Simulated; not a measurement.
The cost of calculations on CH3AlF2S

CH3AlF2S (SMILES FC[S][AlH][F]) has 8 atoms, and is taken here as neutral and with spin multiplicity 1. A geometry optimisation at the PBE0-D4/def2-SVPD level (141 basis functions) finished in 76 s, on 1 thread of an Arm Neoverse V1. Every run below took under five minutes.

Neighbour distances at the start include: Al–S 2.20 Å, C–S 1.84 Å, Al–F 1.70 Å, C–F 1.39 Å. Geometry optimisations, run with an electronic-structure code. Settings: def2-SVPD (141 functions). Each one ran with 1 thread of an Arm Neoverse V1.

Method   Energy (hartree)  Dipole (D)  Wall time
HF       −877.67508        1.53        56 s
PBE0-D4  −879.47087        1.47        76 s

No ratio is drawn from the two times, because of possibly different numbers of steps.

The PBE0-D4 run was launched with:
    dft run input.yaml --threads 1 --pin off --max-ram 2560MiB --backend cpu --events-out ev --progress --plain --runs-dir out

Times are wall-clock times, each measured once on a host shared with other jobs, which makes it rough. The times of the program are those of a development build of December 2026. Unless noted, its times include a search for a lower state from other starts. Results belong to these settings; their convergence is not shown here.
